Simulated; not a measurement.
# How long does HSE06 take for Al32As31?

The system is a supercell of composition Al32As31 with a charge of +3 per cell. A run at the HSE06 level (63 atoms, 1×1×1 shifted k mesh) needed 21 s, on one NVIDIA GB200 GPU and 8 threads of an Arm Neoverse V2. Every run below took under a minute.

Cell: 63 atoms, edges of 11.348 Å, angles of 90°, 23.20 Å³ per atom. Single point with forces, populations and analysis of states, computed with an electronic-structure code. Settings: plane waves to 420 eV with PAW; a 1×1×1 shifted k mesh; no spin polarisation; symmetry off. HSE06 took 21 s on one NVIDIA GB200 GPU and 8 threads of an Arm Neoverse V2. Result: gap 1.97 eV, largest force 0.070 eV/Å.

Starting cell: 63 atoms, edges of 11.348 Å, angles of 90°, 23.20 Å³ per atom. Its atoms' positions may differ from those above. Relaxation of the atoms, run with an electronic-structure code. Further output: populations. Settings: plane waves to 420 eV with PAW; a 1×1×1 shifted k mesh; no spin polarisation; symmetry off. PBEsol took 6.9 s on one NVIDIA GB200 GPU and 8 threads of an Arm Neoverse V2. Result: gap 1.27 eV.

The HSE06 run was launched with `dft run in.yaml --threads 8 --pin off --max-ram 118750MiB --runs-dir r --events-out ev --progress --plain --backend cuda --devices 0, --max-vram 170GiB`.

Each time is the wall time of a single run on a shared host, where other jobs can slow it. Other jobs may have used the GPU too. The times of the program are those of a development build of December 2026. Gaps lie between the cell's highest filled and lowest empty level on the k mesh. The results hold for the settings shown, and need not be converged.
